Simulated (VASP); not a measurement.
# How long does r²SCAN take for ScTl3SbBr3?

The system is a crystal of composition ScTl3SbBr3. A run at the r²SCAN level (8 atoms, 6×6×6 k mesh) needed 41 min in VASP, with 1 MPI rank on an Intel Xeon.

Cell: 8 atoms, space group Cmmm, edges of 7.070, 7.070 and 6.012 Å, angles of 90°, 90° and 109.7°, 35.36 Å³ per atom. Single points with forces and stress, run with VASP 6.6.1. Settings: plane waves to 520 eV with PAW (Br, Sb, Sc_sv, Tl_d); a 6×6×6 k mesh; no spin polarisation.
- PBE: 12 min with 1 MPI rank on an Intel Xeon (Emerald Rapids); no gap, pressure 0.0 GPa, largest force 0.019 eV/Å
- r²SCAN: 41 min with 1 MPI rank on an Intel Xeon; no gap, pressure −0.7 GPa, largest force 0.054 eV/Å

No ratio is drawn from the two times, since the runs differ in hardware and settings. The time of r²SCAN includes a first step with PBE, which took 13 min.

Each step of the r²SCAN run was launched with `mpirun -np 1 vasp_std > vasp.out`.

Each time is the wall time of a single run on a host shared with other jobs, which makes it rough. The results hold for the settings shown, and need not be converged.
